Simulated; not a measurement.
# CH3F3OSi at 8 levels of theory: results, times and hardware

CH3F3OSi (SMILES OC(F)[SiH](F)F) has 9 atoms, and is taken here as neutral and with spin multiplicity 1. A run at the CCSD(T)/def2-TZVPP level (239 basis functions) took 4.2 min, on 4 threads of an Arm Neoverse V1. Every run below took under five minutes.

Neighbour distances include: Si–F 1.58 Å, Si–C 1.90 Å, C–F 1.40 Å, C–O 1.38 Å. Single points, run with an electronic-structure code. Each run used 4 threads of an Arm Neoverse V1.

| Method | Basis | Energy (hartree) | Correlation energy (hartree) | HOMO–LUMO gap (eV) | Dipole (D) | Wall time | Notes |
| --- | --- | --- | --- | --- | --- | --- | --- |
| PBE-D4 | def2-TZVPP (239 functions) | −703.92353 | – | 6.58 | 1.95 | 2.2 s | also forces |
| r²SCAN-D4 | def2-TZVPP (239 functions) | −704.27660 | – | 7.45 | 1.96 | 4.1 s | also forces |
| B3LYP-D4 | def2-TZVPP (239 functions) | −704.51338 | – | 8.55 | 1.95 | 3.9 s | also forces |
| PBE0-D4 | def2-TZVPP (239 functions) | −703.95208 | – | 9.07 | – | 2.7 s |  |
| ωB97X-V | def2-TZVPP (239 functions) | −704.29853 | – | 13.55 | – | 7.0 s |  |
| B2PLYP | def2-TZVPP (239 functions) | −704.12643 | – | – | – | 5.5 s | 10 frozen orbitals |
| MP2 | def2-QZVPP (445 functions) | −703.46521 | −1.37871 | – | – | 35 s | 10 frozen orbitals |
| CCSD(T) | def2-TZVPP (239 functions) | −703.38171 | −1.32401 | – | – | 4.2 min | 10 frozen orbitals |

With matching settings and hardware, r²SCAN-D4/def2-TZVPP took about 1.8 times as long as PBE-D4/def2-TZVPP, and B3LYP-D4/def2-TZVPP about 1.7 times. No ratio to PBE-D4/def2-TZVPP is drawn for the other higher levels, since the runs differ in settings.

The CCSD(T)/def2-TZVPP run was launched with `dft run in.yaml --threads 4 --pin off --events-out ev --progress --plain --max-ram 10444MiB`.

Times are wall-clock times, each measured once on a host shared with other jobs, which makes it rough. The times of the program are those of a development build of December 2026. Unless noted, its times include a search for a lower state from other starts. The results hold for the settings shown, and need not be converged.
